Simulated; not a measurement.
# What PBEsol and HSE06 cost for Si19N23

The system is a supercell of composition Si19N23 with a charge of +2 per cell. A run at the HSE06 level (42 atoms, 1×1×1 shifted k mesh) finished in 73 s, on 7 threads of an Arm Neoverse V2.

Starting cell: 42 atoms, edges of 7.625, 7.625 and 8.731 Å, angles of 90°, 90° and 120°, 10.47 Å³ per atom. Relaxation of the atoms, run with an electronic-structure code. Further output: populations. Settings: plane waves to 420 eV with PAW; a 1×1×1 shifted k mesh; spin-polarised; symmetry off. PBEsol took 86 s on 7 threads of an Arm Neoverse V2. Result: gap 0.62 eV, net moment 1.00 μB.

Cell: 42 atoms, edges of 7.625, 7.625 and 8.731 Å, angles of 90°, 90° and 120°, 10.47 Å³ per atom. Its atoms' positions may differ from those above. Single point with forces, populations and analysis of states, computed with an electronic-structure code. Settings: plane waves to 420 eV with PAW; a 1×1×1 shifted k mesh; spin-polarised; symmetry off. HSE06 took 73 s on 7 threads of an Arm Neoverse V2. Result: gap 1.75 eV, largest force 0.453 eV/Å, net moment 1.00 μB.

The HSE06 run was launched with `dft run in.yaml --threads 7 --pin off --max-ram 13300MiB --runs-dir r --events-out ev --progress --plain`.

Each time is the wall time of a single run on a host shared with other jobs, which makes it rough. The times of the program are those of a development build of December 2026. With spin, its times can include a search for a lower state. Gaps lie between the cell's highest filled and lowest empty level on the k mesh. The 1×1×1 mesh is coarse, and a denser one would cost more. The results hold for the settings shown, and need not be converged.
